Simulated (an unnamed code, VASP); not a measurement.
# ZnGeAs2: PBEsol and r²SCAN

The system is a crystal of composition ZnGeAs2. A relaxation of cell and atoms at the r²SCAN+rVV10 level (8 atoms, 6×6×6 k mesh) finished in 2.3 min in the unnamed code, on 4 threads of an Intel Xeon at 2.5 GHz (Skylake/Cascade Lake).

Starting cell: 8 atoms, space group I4_1/amd, edges of 6.439 Å, angles of 131.5°, 131.5° and 71°, 18.32 Å³ per atom. Relaxation of cell and atoms, run with the unnamed code. Settings: plane waves to 500 eV with PAW; a 6×6×6 k mesh; no spin polarisation. r²SCAN+rVV10 took 2.3 min on 4 threads of an Intel Xeon at 2.5 GHz (Skylake/Cascade Lake). Result: relaxed volume 18.45 Å³/atom, no gap.

The cell is the same as at the start above. Single point with forces and stress, computed with VASP 6.6.1. Settings: plane waves to 500 eV with PAW (As, Ge_d, Zn); a 6×6×6 k mesh; no spin polarisation; PBEsol. Result: no gap, pressure 0.2 GPa.

The r²SCAN+rVV10 run was launched with `dft run input.yaml --threads 4 --pin off --max-ram 4608MiB --backend cpu --events-out ev --progress --plain --runs-dir out`.

Each time is the wall time of a single run on a host shared with other jobs, which makes it rough. The unnamed code was a development build of December 2026, and later builds may differ in speed. Results belong to these settings; their convergence is not shown here.
